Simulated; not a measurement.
# Timings for HgH: PBE and r²SCAN

The system is a crystal of composition HgH. A run at the r²SCAN level (8 atoms, 6×6×4 k mesh) needed 1.8 min, on 1 thread of an Arm Neoverse N1. Every run below took under five minutes.

Cell: 8 atoms, space group P6/mmm, edges of 6.795, 6.795 and 12.041 Å, angles of 90°, 90° and 120°, 60.18 Å³ per atom. Single points with forces and stress, computed with an electronic-structure code. Settings: no spin polarisation. Each one ran with 1 thread of an Arm Neoverse N1.
- PBE (plane waves to 420 eV with PAW; 3×3×1 mesh): 8.3 s; gap 1.88 eV, pressure 0.1 GPa, largest force 0.011 eV/Å
- r²SCAN (plane waves to 500 eV with PAW; 6×6×4 mesh): 1.8 min; gap 2.18 eV, pressure −0.2 GPa, largest force 0.285 eV/Å

No cost ratio is given, since the runs differ in settings.

The r²SCAN run was launched with `dft run input.yaml --threads 1 --pin off --max-ram 2560MiB --backend cpu --events-out ev --progress --plain --runs-dir out`.

Times are wall-clock times, each measured once on a shared host, where other jobs can slow it. The times of the program are those of a development build of December 2026. Gaps are read on the k mesh, which can miss the band edges. The results hold for the settings shown, and need not be converged.
